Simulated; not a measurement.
# CH3NaSeSi: results and run times by method

CH3NaSeSi (SMILES C[Se]1[Na][Si]1) has 7 atoms, and is taken here as neutral and with spin multiplicity 3, which need not be its ground state. A run at the r²SCAN-D4/def2-SVP level (94 basis functions) took 17 s, on 1 thread of an AMD EPYC (Zen 3). Every run below took under a minute.

Neighbour distances include: Si–Se 2.35 Å, Na–Se 2.87 Å, C–Se 1.95 Å, Na–Si 2.80 Å. Single points, run with an electronic-structure code. Settings: unrestricted. Hardware for each run: 1 thread of an AMD EPYC (Zen 3).

| Method | Basis | Energy (hartree) | Wall time | Notes |
| --- | --- | --- | --- | --- |
| r²SCAN-D4 | def2-SVP (94 functions) | −2892.65864 | 17 s | no search from other starts |
| HF | STO-3G (44 functions) | −2858.09190 | 1.4 s |  |

No cost ratio is given, since the runs differ in settings.

The r²SCAN-D4/def2-SVP run was launched with `dft run input.yaml --threads 1 --pin off --max-ram 2610MiB --events-out events.jsonl --progress --plain --runs-dir runs`.

Times are wall-clock times, each measured once on a shared host, where other jobs can slow it. The program was a development build of December 2026, and later builds may differ in speed. Unless noted, its times include a search for a lower state from other starts. Results belong to these settings; their convergence is not shown here.
